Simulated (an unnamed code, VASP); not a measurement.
# BaS2 at 2 levels of theory: results, times and hardware

The system is a crystal of composition BaS2. A relaxation of cell and atoms at the r²SCAN+rVV10 level (3 atoms, 6×6×6 k mesh) needed 16 s in the unnamed code, on 2 threads of an AMD EPYC 7R13 (Zen 3).

Starting cell: 3 atoms, space group Fm-3m, edges of 5.044 Å, angles of 60°, 30.25 Å³ per atom. Relaxation of cell and atoms, computed with the unnamed code. Settings: plane waves to 500 eV with PAW; a 6×6×6 k mesh; no spin polarisation. r²SCAN+rVV10 took 16 s on 2 threads of an AMD EPYC 7R13 (Zen 3). Result: relaxed volume 31.65 Å³/atom, no gap.

Another cell: 3 atoms, space group Fm-3m, edges of 5.131 Å, angles of 60°, 31.85 Å³ per atom. Single point, run with VASP 6.6.1. Settings: plane waves to 500 eV with PAW (Ba_sv, S); a 5×5×5 k mesh; no spin polarisation; PBE. Result: no gap, pressure 1.3 GPa.

A busy host probably lengthened the run of PBE.

The r²SCAN+rVV10 run was launched with `dft run input.yaml --threads 2 --pin off --max-ram 20275MiB --backend cpu --events-out ev --progress --plain --runs-dir out`.

Each time is the wall time of a single run on a host shared with other jobs, which makes it rough. The unnamed code was a development build of December 2026, and later builds may differ in speed. Results belong to these settings; their convergence is not shown here.
